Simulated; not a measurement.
# The cost of calculations on W31HS64

The system is a supercell of composition W31HS64. A run at the HSE06 level (96 atoms, 1×1×1 shifted k mesh) needed 2.0 min, on one NVIDIA H100 GPU and 4 threads of an AMD EPYC 7R13 (Zen 3), building on an earlier run. Every run below took under five minutes.

Cell: 96 atoms, edges of 12.508, 12.508 and 12.165 Å, angles of 90°, 90° and 120°, 17.17 Å³ per atom. Single points with forces, run with an electronic-structure code. Settings: spin-polarised; total moment held. Each run used one NVIDIA H100 GPU and 4 threads of an AMD EPYC 7R13 (Zen 3).

| Method | Basis | k mesh | Gap (eV) | Largest force (eV/Å) | Net moment (μB) | Wall time | Notes |
| --- | --- | --- | --- | --- | --- | --- | --- |
| PBE | PAW (an earlier set), 420 eV | 2×2×2 shifted | none | 0.157 | 3.00 | 49 s | started from an earlier run; also populations, field gradients and analysis of states |
| r²SCAN | PAW (an earlier set), 500 eV | 1×1×1 shifted | 0.04 | 0.346 | 3.00 | 11 s |  |
| HSE06 | PAW (an earlier set), 420 eV | 1×1×1 shifted | – | 0.542 | – | 2.0 min | started from an earlier run; also populations, field gradients and analysis of states |

No ratio to PBE is drawn for r²SCAN or HSE06, since the runs differ in settings. At one k point in this cell, the results of HSE06 may be off.

Times are wall-clock times, each measured once on a shared host, where other jobs can slow it. Other jobs may have used the GPU too. The times of the program are those of a development build of December 2026. With spin, its times can include a search for a lower state. Gaps lie between the cell's highest filled and lowest empty level on the k mesh. Results belong to these settings; their convergence is not shown here.
